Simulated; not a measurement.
# AlPH3Cl2F at 2 levels of theory: results, times and hardware

AlPH3Cl2F has 8 atoms, and is taken here as neutral and with spin multiplicity 1. A geometry optimisation at the B3LYP-D4/def2-SVP level (101 basis functions) finished in 19 s, on 2 threads of an Intel Xeon 6975P-C (Granite Rapids).

Neighbour distances at the start: Al–Cl 2.08 Å, Al–F 1.68 Å, P–H 1.43 to 1.44 Å. No bond of normal length joins AlCl2F and PH3, which come within 2.13 Å. Geometry optimisation, computed with an electronic-structure code. Settings: def2-SVP (101 functions). B3LYP-D4 took 19 s on 2 threads of an Intel Xeon 6975P-C (Granite Rapids). Result: energy −1605.56098 hartree, dipole 1.15 D.

Neighbour distances at the start: Al–Cl 2.10 Å, Al–F 1.69 Å, P–H 1.43 to 1.45 Å. No bond of normal length joins AlCl2F and PH3, which come within 2.13 Å. Geometry optimisation, computed with an electronic-structure code. Settings: def2-SVP (101 functions). revPBE took 24 s on 2 threads of an Arm Neoverse V1. Result: energy −1605.14867 hartree, dipole 1.39 D.

The B3LYP-D4 run was launched with `dft run input.yaml --threads 2 --pin off --max-ram 3072MiB --backend cpu --events-out ev --progress --plain --runs-dir out`.

Each time is the wall time of a single run on a shared host, where other jobs can slow it. The times of the program are those of a development build of December 2026. Unless noted, its times include a search for a lower state from other starts. The results hold for the settings shown, and need not be converged.
